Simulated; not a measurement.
Timings for C4H8ClF: HF and r²SCAN

C4H8ClF (SMILES CC(CF)CCl) has 14 atoms, and is taken here as neutral and with spin multiplicity 1. A run at the r²SCAN-D4/def2-SVP level (128 basis functions) took 2.0 s, on 2 threads of an Intel Xeon at 2.7 GHz.

Neighbour distances: C–Cl 1.79 Å, C–F 1.37 Å, C–C 1.53 Å, C–H 1.09 to 1.10 Å. Single points, run with an electronic-structure code. Hardware for each run: 2 threads of an Intel Xeon at 2.7 GHz.

Method     Basis                     Energy (hartree)  Wall time  Notes
r²SCAN-D4  def2-SVP (128 functions)  −716.77719        2.0 s      no search from other starts
HF         STO-3G (42 functions)     −706.91005        0.32 s

No cost ratio is given, since the runs differ in settings.

The r²SCAN-D4/def2-SVP run was launched with:
    dft run input.yaml --threads 2 --pin off --max-ram 4350MiB --events-out events.jsonl --progress --plain --runs-dir runs

Each time is the wall time of a single run on a host shared with other jobs, which makes it rough. The times of the program are those of a development build of December 2026. Unless noted, its times include a search for a lower state from other starts. Results belong to these settings; their convergence is not shown here.
